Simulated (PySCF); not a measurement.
# The cost of calculations on C2H11GeNSi

C2H11GeNSi (SMILES C[NH][GeH2][CH2][SiH3]) has 16 atoms, and is taken here as neutral and with spin multiplicity 1. An NMR calculation at the PBE0/pcSseg-1 level (171 basis functions) needed 25 s in PySCF, on 1 thread of an Arm Neoverse V2. Every run below took under five minutes.

Neighbour distances include: Ge–N 1.84 Å, Ge–C 1.95 Å, Si–C 1.88 Å, C–N 1.44 Å. NMR calculations, computed with PySCF 2.14.0 (with in-house routines). Settings: density fitting. Hardware for each run: 1 thread of an Arm Neoverse V2.

| Method | Basis | Mean C shielding (ppm) | Mean H shielding (ppm) | HOMO–LUMO gap (eV) | Wall time | Notes |
| --- | --- | --- | --- | --- | --- | --- |
| KT3 | pcSseg-2 (368 functions) | 167.8 | 28.63 | 4.90 | 93 s |  |
| PBE0 | pcSseg-1 (171 functions) | 173.5 | 28.64 | 7.39 | 25 s | also field gradients |

No cost ratio is given, since the runs differ in settings.

Times are wall-clock times, each measured once on a host shared with other jobs, which makes it rough. The results hold for the settings shown, and need not be converged.
